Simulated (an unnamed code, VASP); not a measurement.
How long does HSE06 take for TaRuSb?

The system is a crystal of composition TaRuSb. A run at the HSE06 level (3 atoms, 6×6×6 k mesh) took 60 min in VASP, with 4 MPI ranks on an Intel Xeon Platinum 8375C (Ice Lake).

Starting cell: 3 atoms, space group F-43m, edges of 4.355 Å, angles of 60°, 19.46 Å³ per atom. Relaxations of cell and atoms, computed with the unnamed code. Settings: an 8×8×8 k mesh; no spin polarisation. Each run used 1 thread of an Arm Neoverse V1.

Method  Basis        Relaxed volume (Å³/atom)  Gap (eV)
PBE     PAW, 420 eV  19.74                     0.65
r²SCAN  PAW, 500 eV  19.42                     0.86

Another cell: 3 atoms, space group F-43m, edges of 4.432 Å, angles of 60°, 20.52 Å³ per atom. Single point, run with VASP 6.6.1. Settings: plane waves to 400 eV with PAW (Ru_pv, Sb, Ta_pv); a 6×6×6 k mesh; no spin polarisation. HSE06 took 60 min with 4 MPI ranks on an Intel Xeon Platinum 8375C (Ice Lake). Result: no gap, pressure −3.7 GPa.

The time of HSE06 includes a first step with PBE, which took 11 s.

Each step of the HSE06 run was launched with:
    mpirun -np 4 vasp_std > vasp.out

Times are wall-clock times, each measured once on a shared host, where other jobs can slow it. Gaps are read on the k mesh, which can miss the band edges. Results belong to these settings; their convergence is not shown here.
